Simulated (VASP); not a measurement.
# What PBEsol and r²SCAN cost for NiCd2

The system is a crystal of composition NiCd2. A relaxation of cell and atoms at the r²SCAN level (3 atoms, 7×7×8 k mesh) needed 34 min in VASP, with 1 MPI rank on an Intel Xeon Platinum 8259CL (Cascade Lake).

Starting cell: 3 atoms, space group P6/mmm, edges of 4.534, 4.534 and 3.206 Å, angles of 90°, 90° and 120°, 19.02 Å³ per atom. Relaxation of cell and atoms, computed with VASP 6.6.1. Further output: populations. Settings: plane waves to 600 eV with PAW (Cd, Ni); a 7×7×8 k mesh; spin-polarised. r²SCAN took 34 min with 1 MPI rank on an Intel Xeon Platinum 8259CL (Cascade Lake). Result: relaxed volume 17.14 Å³/atom, no gap.

The cell is the same as at the start above. Single point with forces, stress and populations, computed with VASP 6.6.1. Settings: plane waves to 520 eV with PAW (Cd, Ni); a 6×6×7 k mesh; spin-polarised. PBEsol took 66 s with 1 MPI rank on an AMD EPYC (Zen 5). Result: no gap, pressure −6.3 GPa, net moment 0.03 μB.

The r²SCAN run was launched with `mpirun -np 1 vasp_std > vasp.out`.

Each time is the wall time of a single run on a host shared with other jobs, which makes it rough. The results hold for the settings shown, and need not be converged.
